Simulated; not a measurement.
# The cost of calculations on C5H5BFP

C5H5BFP (SMILES Bc1cccc(F)p1) has 13 atoms, and is taken here as neutral and with spin multiplicity 1. A run at the r²SCAN-D4/def2-SVP level (141 basis functions) finished in 3.3 s, on 2 threads of an Intel Xeon Platinum 8259CL (Cascade Lake). Every run below took under ten seconds.

Neighbour distances include: C–P 1.74 to 1.76 Å, C–F 1.36 Å, C–C 1.38 to 1.40 Å, B–C 1.55 Å. Single points, run with an electronic-structure code. Hardware for each run: 2 threads of an Intel Xeon Platinum 8259CL (Cascade Lake).

| Method | Basis | Energy (hartree) | HOMO–LUMO gap (eV) | Wall time | Notes |
| --- | --- | --- | --- | --- | --- |
| r²SCAN-D4 | def2-SVP (141 functions) | −659.00527 | 3.33 | 3.3 s | no search from other starts |
| HF | STO-3G (49 functions) | −649.21812 | – | 0.59 s |  |

No ratio is drawn from the two times, since the runs differ in settings.

The r²SCAN-D4/def2-SVP run was launched with `dft run input.yaml --threads 2 --pin off --max-ram 5220MiB --events-out events.jsonl --progress --plain --runs-dir runs`.

Each time is the wall time of a single run on a host shared with other jobs, which makes it rough. The program was a development build of December 2026, and later builds may differ in speed. Unless noted, its times include a search for a lower state from other starts. The results hold for the settings shown, and need not be converged.
